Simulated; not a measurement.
# How long does PBE0 take for La2H6O6?

La2H6O6 has 14 atoms, and is taken here with a charge of +1 and with spin multiplicity 2. A run at the PBE0-D4/def2-TZVP level (302 basis functions) finished in 95 s, on 4 threads of an Arm Neoverse V2.

Neighbour distances: La–La 3.47 Å, La–O 2.20 to 2.68 Å, O–H 0.96 Å. Single points, computed with an electronic-structure code. Settings: def2-TZVP (302 functions); unrestricted; no search from other starts; core potential. Each run used 4 threads of an Arm Neoverse V2.

| Method | Energy (hartree) | Wall time | Notes |
| --- | --- | --- | --- |
| PBE-D4 | −518.02802 | 36 s | started from an earlier run |
| LC-ωPBE | −518.19682 | 35 s | started from an earlier run |
| PBE0-D4 | −517.94333 | 95 s |  |

No ratio to PBE-D4 is drawn for LC-ωPBE or PBE0-D4, because of different settings or a start from an earlier run.

The PBE0-D4 run was launched with `dft run in.yaml --threads 4 --pin off --events-out ev --progress --plain --max-ram 4787MiB`.

Each time is the wall time of a single run on a shared host, where other jobs can slow it. The program was a development build of December 2026, and later builds may differ in speed. The results hold for the settings shown, and need not be converged.
